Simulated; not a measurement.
TaSn2: results and run times by method

The system is a crystal of composition TaSn2. A run at the r²SCAN level (6 atoms, 8×8×8 k mesh) needed 41 s, on 1 thread of an Intel Xeon Platinum 8259CL (Cascade Lake). Every run below took under five minutes.

Cell: 6 atoms, space group I4/mcm, edges of 5.673 Å, angles of 104°, 104° and 121.1°, 22.69 Å³ per atom. Single points with forces and stress, run with an electronic-structure code. Settings: an 8×8×8 k mesh; no spin polarisation. Hardware for each run: 1 thread of an Intel Xeon Platinum 8259CL (Cascade Lake).

Method  Basis        Gap (eV)  Pressure (GPa)  Largest force (eV/Å)  Wall time  Notes
PBE     PAW, 420 eV  none      0.0             0.000                 2.0 min    also bands on a path, DOS, Bader charges and populations
r²SCAN  PAW, 500 eV  none      −2.0            0.037                 41 s

No ratio is drawn from the two times, since the runs differ in settings.

The r²SCAN run was launched with:
    dft run input.yaml --threads 1 --pin off --max-ram 2560MiB --backend cpu --events-out ev --progress --plain --runs-dir out

Times are wall-clock times, each measured once on a shared host, where other jobs can slow it. The times of the program are those of a development build of December 2026. The results hold for the settings shown, and need not be converged.
